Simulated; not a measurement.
Timings for Hf4: PBE, RPA@PBE and more

Hf4 has 4 atoms, and is taken here as neutral and with spin multiplicity 5, which need not be its ground state. A run at the RPA@PBE/def2-TZVP level (160 basis functions) finished in 14 s, on 4 threads of an Arm Neoverse V1, building on an earlier run.

Neighbour distances: Hf–Hf 2.78 to 2.85 Å. Single points, computed with an electronic-structure code. Settings: def2-TZVP (160 functions); unrestricted; no search from other starts; core potential; started from an earlier run. Hardware for each run: 4 threads of an Arm Neoverse V1.

Method      Energy (hartree)  Correlation energy (hartree)  Wall time  Notes
BLYP-D4     −191.74420        –                             18 s
PBE-D4      −191.93104        –                             7.0 s
r²SCAN-D4   −191.88245        –                             18 s
PBE0-D4     −191.74804        –                             23 s
r²SCANh-D4  −191.80351        –                             25 s
ωB97X-V     −191.59257        –                             1.8 min
PBE-QIDH    −191.35298        –                             2.5 min    no frozen orbitals
RPA@PBE     −191.15977        −1.74481                      14 s       no frozen orbitals

No ratio to PBE-D4 is drawn for the higher levels, because of a start from an earlier run. ⟨S²⟩ of the unrestricted determinant reaches 7.14, against 6.00 for a pure spin state.

The RPA@PBE run was launched with:
    dft run in.yaml --threads 4 --pin off --events-out ev --progress --plain --max-ram 3916MiB

Times are wall-clock times, each measured once on a shared host, where other jobs can slow it. The program was a development build of December 2026, and later builds may differ in speed. Results belong to these settings; their convergence is not shown here.
